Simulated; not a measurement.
# Timings for C6H11N2: PBE, PBE0 and more

C6H11N2 has 19 atoms, and is taken here as neutral and with spin multiplicity 2. A run at the PBE0-D4/def2-TZVP level (314 basis functions) finished in 22 s, on 4 threads of an Arm Neoverse V1. Every run below took under five minutes.

Neighbour distances: C–N 1.34 to 1.47 Å, C–C 1.37 to 1.52 Å, C–H 1.09 to 1.10 Å. Single points, computed with an electronic-structure code. Settings: def2-TZVP (314 functions); unrestricted; no search from other starts. Each run used 4 threads of an Arm Neoverse V1.

| Method | Energy (hartree) | Wall time | Notes |
| --- | --- | --- | --- |
| PBE-D4 | −344.35487 | 9.5 s | started from an earlier run |
| PBE0-D4 | −344.38831 | 22 s |  |
| ωB97X-V | −344.68403 | 48 s | started from an earlier run |

No ratio to PBE-D4 is drawn for PBE0-D4 or ωB97X-V, because of different settings or a start from an earlier run.

The starting geometry is the same as above. Geometry optimisation, run with an electronic-structure code. Settings: def2-SVP (167 functions); unrestricted; no search from other starts. r²SCAN-D4 took 1.8 min on 4 threads of an Arm Neoverse V1. Result: energy −344.23122 hartree, dipole 0.52 D.

The PBE0-D4/def2-TZVP run was launched with `dft run in.yaml --threads 4 --pin off --events-out ev --progress --plain --max-ram 4787MiB`.

Each time is the wall time of a single run on a shared host, where other jobs can slow it. The times of the program are those of a development build of December 2026. Results belong to these settings; their convergence is not shown here.
